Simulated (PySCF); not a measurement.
# Timings for GdH2OCl3: BLYP and TPSSh

GdH2OCl3 has 7 atoms, and is taken here as neutral and with spin multiplicity 1. A run at the TPSSh level (111 basis functions) took 12 s in PySCF, on 2 threads of an Intel Xeon Platinum 8259CL (Cascade Lake), building on an earlier run.

Neighbour distances: Gd–Cl 2.51 to 2.52 Å, Gd–O 2.39 Å, O–H 0.97 Å. Single points with forces, computed with PySCF 2.14.0. Settings: Gd lcecp-1-SVP with ECP53, Cl def2-SVP, O def2-SVP, H def2-SVP (111 functions); density fitting; 7 f electrons in the core, outside the multiplicity; started from an earlier run. Each run used 2 threads of an Intel Xeon Platinum 8259CL (Cascade Lake).
- BLYP: 11 s; energy −1492.68283 hartree, HOMO–LUMO gap 4.56 eV, dipole 5.66 D
- TPSSh: 12 s; energy −1492.79133 hartree, HOMO–LUMO gap 6.01 eV, dipole 5.77 D

No ratio is drawn from the two times, because of a start from an earlier run.

The TPSSh run was launched with `OMP_NUM_THREADS=2 python run.py`.

Times are wall-clock times, each measured once on a host shared with other jobs, which makes it rough. The results hold for the settings shown, and need not be converged.
